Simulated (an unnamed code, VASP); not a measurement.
# NaH at 9 levels of theory: results, times and hardware

The system is a crystal of composition NaH. A run at the G₀W₀+BSE@PBE level (2 atoms, 4×4×4 k mesh) finished in 41 s in VASP, with 1 MPI rank on an AMD EPYC 9R45 (Zen 5).

Cell: 2 atoms, space group Pm-3m, edges of 2.955 Å, angles of 90°, 12.90 Å³ per atom. Single points, computed with VASP 6.6.1. Settings: no spin polarisation.

| Method | Basis | k mesh | Gap (eV) | Lowest direct exciton (eV) | Pressure (GPa) | Correlation energy (eV/atom) | Wall time | Hardware | Notes |
| --- | --- | --- | --- | --- | --- | --- | --- | --- | --- |
| PBE | PAW (H_GW, Na_sv_GW), 450 eV | 5×5×5 | 2.47 | – | – | – | 2.4 s | 1 MPI rank, Intel Xeon 6975P-C (Granite Rapids) |  |
| r²SCAN | PAW (H, Na_pv), 520 eV | 6×6×6 | 1.60 | – | −0.9 | – | 14 s | 1 MPI rank, AMD EPYC 9R14 (Zen 4) |  |
| PBE0 | PAW (H, Na_sv), 840 eV | 2×2×2 | 2.75 | – | 2.4 | – | 9.5 s | 1 MPI rank, AMD EPYC 7R13 (Zen 3) | also fields on a grid |
| RPA@PBE | PAW (H_GW, Na_sv_GW), 400 eV | 5×5×5 | – | – | – | −4.601 | 5.3 min | 1 MPI rank, AMD EPYC 9R45 (Zen 5) | response to 200 eV, extrapolated; PRECFOCK = Fast |
| G₀W₀@PBE | PAW (H_GW, Na_sv_GW), 650 eV | 6×6×6 | 3.21 | – | – | – | 13 min | 4 MPI ranks, Intel Xeon 6975P-C (Granite Rapids) | 612 bands; screening to 300 eV |
| evGW@PBE | PAW (H_GW, Na_sv_GW), 450 eV | 5×5×5 | 5.75 | – | – | – | 7.1 min | 1 MPI rank, AMD EPYC 9R45 (Zen 5) | 164 bands; screening to 150 eV; 4 iterations; PRECFOCK = Fast |
| G₀W₀+BSE@PBE | PAW (H_GW, Na_sv_GW), 500 eV | 4×4×4 | 3.02 | 5.38 | – | – | 41 s | 1 MPI rank, AMD EPYC 9R45 (Zen 5) | 50 bands; screening to 120 eV; BSE over 4 filled and 6 empty bands; PRECFOCK = Fast in GW |

No ratio to PBE is drawn for the higher levels, since the runs differ in hardware and settings. The 3.21 eV of G₀W₀@PBE is a quasiparticle gap; its starting point has 1.04 eV. The exciton of G₀W₀+BSE@PBE is to be compared with that run's direct quasiparticle gap of 6.68 eV. The times of r²SCAN and PBE0 include a first step with PBE, which took 2.8 s and 2.3 s. Of the 41 s for G₀W₀+BSE@PBE, the GW step itself took 19 s and the BSE step took 8.4 s.

Another cell: 2 atoms, space group Pm-3m, edges of 2.932 Å, angles of 90°, 12.61 Å³ per atom. Single points, run with the unnamed code. Settings: no spin polarisation.

| Method | Basis | k mesh | Gap (eV) | Pressure (GPa) | Correlation energy (eV/atom) | Notes |
| --- | --- | --- | --- | --- | --- | --- |
| PBE | PAW, 420 eV | 6×6×6 | 1.03 | 0.8 | – | also forces and stress |
| r²SCAN | PAW, 500 eV | 8×8×8 | 1.60 | 0.0 | – | also forces, stress and bands on a path |
| PBE0 | PAW, 420 eV | 6×6×6 | 2.59 | 0.3 | – | also forces, stress and bands on a path |
| RPA@PBE | norm-conserving potentials, 1197 eV | 6×6×6 | – | – | −6.590 | response to 480 eV, extrapolated; also fields on a grid |
| G₀W₀@PBE | PAW, 420 eV | 6×6×6 | 3.11 | – | – | 268 empty bands; screening to 260 eV; contour deformation |

No ratio to PBE is drawn for the higher levels, since the runs differ in hardware and settings. From PBE to PBE0 the gap goes from 1.03 to 2.59 eV. The 3.11 eV of G₀W₀@PBE is a quasiparticle gap; its starting point has 1.03 eV.

Starting cell: 2 atoms, space group Pm-3m, edges of 2.955 Å, angles of 90°, 12.90 Å³ per atom. Relaxations of cell and atoms, run with VASP 6.6.1. Settings: plane waves to 600 eV with PAW (H, Na_pv); no spin polarisation.

| Method | k mesh | Relaxed volume (Å³/atom) | Gap (eV) | Wall time | Hardware |
| --- | --- | --- | --- | --- | --- |
| PBE-D4 | 9×9×9 | 14.40 | 1.45 | 20 s | 1 MPI rank, Intel Xeon Platinum 8559C (Emerald Rapids) |
| r²SCAN | 6×6×6 | 12.50 | 1.60 | 36 s | 1 MPI rank, Intel Xeon Platinum 8375C (Ice Lake) |

No cost ratio is given, since the runs differ in hardware and settings. The time of r²SCAN includes a first step with PBE, which took 3.0 s. A busy host probably lengthened the run of r²SCAN.

Starting cell: 2 atoms, space group Pm-3m, edges of 2.932 Å, angles of 90°, 12.61 Å³ per atom. Relaxation of cell and atoms, computed with VASP 6.6.1. Settings: plane waves to 600 eV with PAW (H, Na_pv); a 6×6×6 k mesh; no spin polarisation. HSE06 took 16 min with 1 MPI rank on an Intel Xeon Platinum 8259CL (Cascade Lake). Result: relaxed volume 12.73 Å³/atom, gap 1.87 eV.

The time of HSE06 includes a first step with PBE, which took 3.7 s.

Each step of the G₀W₀+BSE@PBE run was launched with `mpirun -np 1 vasp_std > vasp.out`.

Times are wall-clock times, each measured once on a shared host, where other jobs can slow it. Gaps are read on the k mesh, which can miss the band edges. The 2×2×2 mesh is coarse, and a denser one would cost more. The results hold for the settings shown, and need not be converged.
